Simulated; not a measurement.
How long does CCSD(T) take for C2H8O2Si2?

C2H8O2Si2 has 14 atoms, and is taken here as neutral and with spin multiplicity 1. A run at the CCSD(T)/def2-TZVPP level (320 basis functions) needed 7.0 s, on one NVIDIA H100 GPU and 2 threads of an AMD EPYC 7R13 (Zen 3).

Neighbour distances include: Si–Si 2.56 Å, Si–O 1.65 to 1.66 Å, Si–C 1.87 to 1.89 Å, Si–H 1.48 to 1.49 Å. Single points, computed with an electronic-structure code. Each one ran with one NVIDIA H100 GPU and 2 threads of an AMD EPYC 7R13 (Zen 3).

Method     Basis                       Energy (hartree)  Correlation energy (hartree)  HOMO–LUMO gap (eV)  Dipole (D)  Wall time  Notes
PBE-D4     def2-TZVPP (320 functions)  −810.13325        –                             5.69                2.10        3.6 s      also forces
r²SCAN-D4  def2-TZVPP (320 functions)  −810.52843        –                             6.47                2.17        4.5 s      also forces
B3LYP-D4   def2-TZVPP (320 functions)  −810.76053        –                             7.36                2.22        5.5 s      also forces
PBE0-D4    def2-TZVPP (320 functions)  −810.20590        –                             7.84                –           3.9 s
ωB97X-V    def2-TZVPP (320 functions)  −810.53425        –                             12.12               –           6.0 s
B2PLYP     def2-TZVPP (320 functions)  −810.28330        –                             –                   –           4.0 s      14 frozen orbitals
MP2        def2-QZVPP (608 functions)  −809.39724        −1.14463                      –                   –           6.0 s      14 frozen orbitals
CCSD(T)    def2-TZVPP (320 functions)  −809.37527        −1.15197                      –                   –           7.0 s      14 frozen orbitals

No ratio to PBE-D4/def2-TZVPP is drawn for the higher levels, because of different settings or a GPU on a shared host.

The CCSD(T)/def2-TZVPP run was launched with:
    dft run in.yaml --threads 2 --pin off --events-out ev --progress --plain --max-ram 22528MiB --backend cuda --devices 0, --max-vram 18GiB

Times are wall-clock times, each measured once on a shared host, where other jobs can slow it. Other jobs may have used the GPU too. The program was a development build of December 2026, and later builds may differ in speed. Unless noted, its times include a search for a lower state from other starts. Results belong to these settings; their convergence is not shown here.
